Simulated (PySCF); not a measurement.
# Timings for C3GdN3S3: BP86, B3LYP and more

C3GdN3S3 has 10 atoms, and is taken here as neutral and with spin multiplicity 1. A run at the B3LYP level (171 basis functions) needed 11 s in PySCF, on 4 threads of an Arm Neoverse V2, building on an earlier run. Every run below took under a minute.

Neighbour distances: Gd–N 2.22 Å, C–S 1.59 Å, C–N 1.22 Å. Single points with forces, run with PySCF 2.14.0. Settings: Gd lcecp-1-SVP with ECP53, N def2-SVP, C def2-SVP, S def2-SVP (171 functions); density fitting; 7 f electrons in the core, outside the multiplicity; started from an earlier run. Hardware for each run: 4 threads of an Arm Neoverse V2.

| Method | Energy (hartree) | HOMO–LUMO gap (eV) | Wall time |
| --- | --- | --- | --- |
| BP86 | −1508.84840 | 2.76 | 7.2 s |
| TPSS | −1508.78501 | 2.84 | 13 s |
| B3LYP | −1508.70828 | 3.76 | 11 s |
| TPSSh | −1508.71410 | 3.53 | 16 s |

No ratio to BP86 is drawn for TPSS, B3LYP or TPSSh, because of a start from an earlier run.

The B3LYP run was launched with `OMP_NUM_THREADS=4 python run.py`.

Each time is the wall time of a single run on a host shared with other jobs, which makes it rough. Results belong to these settings; their convergence is not shown here.
